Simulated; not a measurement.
# The cost of calculations on Rb2Pt2O3

The system is a crystal of composition Rb2Pt2O3. A run at the r²SCAN level (7 atoms, 8×6×6 k mesh) needed 27 s, on 1 thread of an AMD EPYC 9R45 (Zen 5). Every run below took under five minutes.

Starting cell: 7 atoms, space group Amm2, edges of 3.778, 6.648 and 6.648 Å, angles of 86.9°, 90° and 90°, 23.82 Å³ per atom. Relaxation of cell and atoms, computed with an electronic-structure code. Settings: plane waves to 420 eV with PAW; an 8×6×6 k mesh; no spin polarisation. PBE took 97 s on 1 thread of an AMD EPYC 9R45 (Zen 5). Result: relaxed volume 23.89 Å³/atom, no gap.

Another cell: 7 atoms, space group Amm2, edges of 3.770, 6.663 and 6.663 Å, angles of 87.6°, 90° and 90°, 23.89 Å³ per atom. Single point with forces and stress, run with an electronic-structure code. Settings: plane waves to 500 eV with PAW; an 8×6×6 k mesh; no spin polarisation. r²SCAN took 27 s on 1 thread of an AMD EPYC 9R45 (Zen 5). Result: no gap, pressure −2.0 GPa, largest force 0.156 eV/Å.

The r²SCAN run was launched with `dft run input.yaml --threads 1 --pin off --max-ram 2560MiB --backend cpu --events-out ev --progress --plain --runs-dir out`.

Times are wall-clock times, each measured once on a shared host, where other jobs can slow it. The program was a development build of December 2026, and later builds may differ in speed. Results belong to these settings; their convergence is not shown here.
